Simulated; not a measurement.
# AgCu2: results and run times by method

AgCu2 has 3 atoms, and is taken here as neutral and with spin multiplicity 2. A run at the CCSD(T)/def2-TZVP level (130 basis functions) took 33 s, on 4 threads of an Arm Neoverse V2, building on an earlier run.

Neighbour distances: Ag–Cu 2.46 to 2.65 Å, Cu–Cu 2.27 Å. Single points, computed with an electronic-structure code. Settings: def2-TZVP (130 functions); unrestricted; no search from other starts; core potential; started from an earlier run. Each one ran with 4 threads of an Arm Neoverse V2.

| Method | Energy (hartree) | Correlation energy (hartree) | Dipole (D) | Wall time | Notes |
| --- | --- | --- | --- | --- | --- |
| LDA | −3422.28894 | – | – | 1.3 s |  |
| PBE-D4 | −3427.59180 | – | – | 2.5 s |  |
| B97M-V | −3427.36409 | – | – | 11 s |  |
| r²SCAN-D4 | −3428.07395 | – | 0.75 | 7.0 s | also forces |
| HF | −3423.97696 | – | – | 2.5 s |  |
| CAM-B3LYP-D4 | −3428.21661 | – | – | 4.9 s |  |
| PBE0-D4 | −3427.55458 | – | – | 4.6 s |  |
| r²SCAN0-D4 | −3427.92097 | – | – | 8.5 s |  |
| RPA@PBE | −3425.54610 | −1.68658 | – | 4.8 s | 18 frozen orbitals |
| CCSD(T) | −3425.22127 | −1.24431 | – | 33 s | 18 frozen orbitals |

No ratio to PBE-D4 is drawn for the higher levels, because of different settings or a start from an earlier run.

The CCSD(T) run was launched with `dft run in.yaml --threads 4 --pin off --events-out ev --progress --plain --max-ram 3916MiB`.

Each time is the wall time of a single run on a host shared with other jobs, which makes it rough. The program was a development build of December 2026, and later builds may differ in speed. Results belong to these settings; their convergence is not shown here.
